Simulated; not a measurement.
What BLYP and CCSD(T) cost for C6H14Cl2O2Zr

C6H14Cl2O2Zr (SMILES CC(C)[O][Zr]([Cl])([Cl])[O]C(C)C) has 25 atoms, and is taken here as neutral and with spin multiplicity 1. A run at the CCSD(T)/def2-TZVPP level (584 basis functions) took 78 s, on one NVIDIA H100 GPU and 11 threads of an AMD EPYC 7R13 (Zen 3). Every run below took under five minutes.

Neighbour distances include: Zr–Cl 2.37 Å, Zr–O 1.89 Å, C–O 1.41 Å, C–C 1.51 Å. Single points, computed with an electronic-structure code. Settings: core potential. Each run used one NVIDIA H100 GPU and 11 threads of an AMD EPYC 7R13 (Zen 3).

Method     Basis                        Energy (hartree)  Correlation energy (hartree)  HOMO–LUMO gap (eV)  Dipole (D)  Wall time  Notes
BLYP-D4    def2-TZVPP (584 functions)   −1355.32355       –                             5.25                –           1.9 s
revPBE-D4  def2-TZVPP (584 functions)   −1355.27777       –                             5.27                –           2.0 s
B97M-V     def2-TZVPP (584 functions)   −1355.21768       –                             5.85                –           2.9 s
r²SCAN-D4  def2-TZVPP (584 functions)   −1355.22854       –                             5.72                4.62        2.6 s      also forces
HSE06-D4   def2-TZVPP (584 functions)   −1354.68485       –                             6.73                –           2.3 s
LC-ωPBE    def2-TZVPP (584 functions)   −1355.00210       –                             12.51               –           2.3 s
PBE0-D4    def2-TZVPP (584 functions)   −1354.72429       –                             7.51                –           2.0 s
B2PLYP     def2-TZVPP (584 functions)   −1354.81003       –                             –                   –           3.4 s      18 frozen orbitals
MP2        def2-QZVPP (1097 functions)  −1353.61431       −2.44231                      –                   –           5.5 s      18 frozen orbitals
RPA@PBE    def2-TZVPP (584 functions)   −1354.59315       −3.61159                      –                   –           3.7 s      18 frozen orbitals
CCSD(T)    def2-TZVPP (584 functions)   −1353.55927       −2.43503                      –                   –           78 s       18 frozen orbitals

No ratio to BLYP-D4/def2-TZVPP is drawn for the higher levels, because of different settings or a GPU on a shared host.

The CCSD(T)/def2-TZVPP run was launched with:
    dft run in.yaml --threads 11 --pin off --events-out ev --progress --plain --max-ram 120832MiB --backend cuda --devices 0, --max-vram 75GiB

Each time is the wall time of a single run on a shared host, where other jobs can slow it. The times of the program are those of a development build of December 2026. Unless noted, its times include a search for a lower state from other starts. Results belong to these settings; their convergence is not shown here.
